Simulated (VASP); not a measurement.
# Pu2Te3 at 2 levels of theory: results, times and hardware

The system is a periodic cell of composition Pu2Te3. A run at the r²SCAN level (5 atoms, 6×6×4 k mesh) finished in 12 min in VASP, with 4 MPI ranks on an AMD EPYC 7R13 (Zen 3).

Cell: 5 atoms, edges of 5.047, 5.096 and 8.024 Å, angles of 90°, 89.8° and 120.3°, 35.62 Å³ per atom. Single point with forces, stress and populations, computed with VASP 6.6.1. Settings: plane waves to 500 eV with PAW (Pu, Te); a 6×6×4 k mesh; spin-polarised. PBE+U (U = 4 eV on Pu) took 37 min with 1 MPI rank on an AMD EPYC 9R14 (Zen 4). Result: gap 0.23 eV, pressure 0.0 GPa, largest force 0.014 eV/Å, net moment 10.00 μB.

Another cell: 5 atoms, space group P-3m1, edges of 5.066, 5.066 and 7.600 Å, angles of 90°, 90° and 120°, 33.78 Å³ per atom. Single point with forces, stress and populations, run with VASP 6.6.1. Settings: plane waves to 800 eV with PAW (Pu, Te); a 6×6×4 k mesh; spin-polarised. r²SCAN took 12 min with 4 MPI ranks on an AMD EPYC 7R13 (Zen 3). Result: no gap, pressure 0.2 GPa, largest force 0.066 eV/Å, net moment 10.00 μB.

The time of r²SCAN includes a first step with PBE, which took 3.4 min.

Each step of the r²SCAN run was launched with `mpirun -np 4 vasp_std > vasp.out`.

Times are wall-clock times, each measured once on a shared host, where other jobs can slow it. Gaps are read on the k mesh, which can miss the band edges. Some runs may not have reached the lowest state. The results hold for the settings shown, and need not be converged.
